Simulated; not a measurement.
# How long does PBE0 take for B2H3F3?

B2H3F3 has 8 atoms, and is taken here with a charge of +1 and with spin multiplicity 2. A run at the PBE0-D4/def2-TZVP level (173 basis functions) needed 2.2 s, on 4 threads of an Arm Neoverse V1, building on an earlier run. Every run below took under ten seconds.

Neighbour distances: B–F 1.28 to 1.29 Å, B–B 1.86 Å, B–H 1.23 Å. No bond of normal length joins B2HF3, H and H, which come within 0.82 Å. Single points, computed with an electronic-structure code. Settings: def2-TZVP (173 functions); unrestricted; no search from other starts; started from an earlier run. Hardware for each run: 4 threads of an Arm Neoverse V1.

| Method | Energy (hartree) | Wall time |
| --- | --- | --- |
| PBE-D4 | −350.55868 | 1.7 s |
| PBE0-D4 | −350.56229 | 2.2 s |

No cost ratio is given, because of a start from an earlier run.

The PBE0-D4 run was launched with `dft run in.yaml --threads 4 --pin off --events-out ev --progress --plain --max-ram 3916MiB`.

Each time is the wall time of a single run on a shared host, where other jobs can slow it. The times of the program are those of a development build of December 2026. Results belong to these settings; their convergence is not shown here.
